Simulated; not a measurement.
C3H11GeN at 8 levels of theory: results, times and hardware

C3H11GeN has 16 atoms, and is taken here as neutral and with spin multiplicity 1. A run at the CCSD(T)/def2-SVP level (143 basis functions) needed 30 s, on 4 threads of an Arm Neoverse V1, building on an earlier run. Every run below took under a minute.

Neighbour distances include: Ge–N 1.84 Å, Ge–C 1.95 Å, C–N 1.45 Å, C–C 1.52 Å. Single points, computed with an electronic-structure code. Settings: no search from other starts; started from an earlier run. Hardware for each run: 4 threads of an Arm Neoverse V1.

Method      Basis                      Energy (hartree)  Correlation energy (hartree)  HOMO–LUMO gap (eV)  Dipole (D)  Wall time  Notes
PBE-D4      def2-TZVP (238 functions)  −2252.21196       –                             5.19                0.78        3.0 s      also forces
r²SCAN-D4   def2-TZVP (238 functions)  −2252.64819       –                             5.92                –           5.0 s
HF          def2-TZVP (238 functions)  −2249.89383       –                             13.42               –           2.2 s
HSE06-D4    def2-TZVP (238 functions)  −2252.28539       –                             6.60                –           4.0 s
PBE0-D4     def2-TZVP (238 functions)  −2252.29653       –                             7.37                –           4.5 s
r²SCAN0-D4  def2-TZVP (238 functions)  −2252.61514       –                             7.86                –           6.0 s
MP2         def2-TZVP (238 functions)  −2250.87435       −0.98049                      –                   –           3.7 s      13 frozen orbitals
CCSD(T)     def2-SVP (143 functions)   −2250.36748       −0.92912                      –                   –           30 s       13 frozen orbitals

No ratio to PBE-D4/def2-TZVP is drawn for the higher levels, since the runs differ in settings.

The CCSD(T)/def2-SVP run was launched with:
    dft run in.yaml --threads 4 --pin off --events-out ev --progress --plain --max-ram 4787MiB

Times are wall-clock times, each measured once on a shared host, where other jobs can slow it. The program was a development build of December 2026, and later builds may differ in speed. Results belong to these settings; their convergence is not shown here.
